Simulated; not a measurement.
# Timings for PbI2: PBE, HSE06 and more

The system is a sheet of composition PbI2. A run at the HSE06 level (3 atoms, 6×6×1 k mesh) took 51 s, on 4 threads of an Arm Neoverse V1.

Cell: 3 atoms, edges of 4.551, 4.551 and 19.810 Å, angles of 90°, 90° and 120°. Single points, run with an electronic-structure code. Settings: no spin polarisation. Each one ran with 4 threads of an Arm Neoverse V1.
- PBE (plane waves to 420 eV with PAW (an earlier set); 12×12×1 mesh; also forces and fields on a grid): 7.2 s; gap 2.61 eV, largest force 0.078 eV/Å
- r²SCAN (plane waves to 500 eV with PAW (an earlier set); 12×12×1 mesh; also forces and fields on a grid): 17 s; gap 3.03 eV, largest force 0.005 eV/Å
- HSE06 (plane waves to 420 eV with PAW (an earlier set); 6×6×1 mesh): 51 s; gap 3.35 eV
- PBE0 (plane waves to 420 eV with PAW (an earlier set); 6×6×1 mesh; also fields on a grid): 51 s; gap 4.00 eV

No ratio to PBE is drawn for r²SCAN, HSE06 or PBE0, since the runs differ in settings.

Another structure of this composition, at the start: 3 atoms, edges of 4.600, 4.600 and 17.740 Å, angles of 90°, 90° and 120°. Relaxations of the atoms and part of the cell, computed with an electronic-structure code. Further output: fields on a grid. Settings: a 12×12×1 k mesh; no spin polarisation.
- PBE (plane waves to 420 eV with PAW (an earlier set)): 93 s on 4 threads of an Intel Xeon at 2.5 GHz (Skylake/Cascade Lake); gap 2.54 eV
- r²SCAN+rVV10 (plane waves to 500 eV with PAW (an earlier set)): 74 s on 4 threads of an Intel Xeon 6975P-C (Granite Rapids); gap 2.98 eV

No cost ratio is given, since the runs differ in hardware and settings.

The HSE06 run was launched with `dft run input.yaml --threads 4 --pin off --max-ram 12288MiB --backend cpu --events-out ev --progress --plain --runs-dir out`.

Each time is the wall time of a single run on a host shared with other jobs, which makes it rough. The program was a development build of December 2026, and later builds may differ in speed. Gaps are read on the k mesh, which can miss the band edges. The results hold for the settings shown, and need not be converged.
